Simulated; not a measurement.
# What PBEsol and HSE06 cost for Sr31O33

The system is a supercell of composition Sr31O33 with a charge of +2 per cell. A run at the HSE06 level (64 atoms, 1×1×1 shifted k mesh) finished in 2.7 min, on one NVIDIA GB300 GPU and 8 threads of an Arm Neoverse V2. Every run below took under five minutes.

Cell: 64 atoms, edges of 10.245 Å, angles of 90°, 16.80 Å³ per atom. Single point with forces, populations and analysis of states, computed with an electronic-structure code. Settings: plane waves to 420 eV with PAW; a 1×1×1 shifted k mesh; spin-polarised; symmetry off; total moment held. HSE06 took 2.7 min on one NVIDIA GB300 GPU and 8 threads of an Arm Neoverse V2. Result: gap 0.24 eV, largest force 1.596 eV/Å, net moment 2.00 μB.

At one k point in this cell, the results of HSE06 may be off. The forces show that the atoms are well away from equilibrium.

Starting cell: 64 atoms, edges of 10.245 Å, angles of 90°, 16.80 Å³ per atom. Its atoms' positions may differ from those above. Relaxation of the atoms, computed with an electronic-structure code. Further output: populations. Settings: plane waves to 420 eV with PAW; a 1×1×1 shifted k mesh; no spin polarisation; symmetry off. PBEsol took 21 s on one NVIDIA GB300 GPU and 8 threads of an Arm Neoverse V2. Result: gap 0.02 eV.

The HSE06 run was launched with `dft run in.yaml --threads 8 --pin off --max-ram 118750MiB --runs-dir r --events-out ev --progress --plain --backend cuda --devices 0,`.

Each time is the wall time of a single run on a host shared with other jobs, which makes it rough. Other jobs may have used the GPU too. The times of the program are those of a development build of December 2026. With spin, its times can include a search for a lower state. Gaps lie between the cell's highest filled and lowest empty level on the k mesh. Results belong to these settings; their convergence is not shown here.
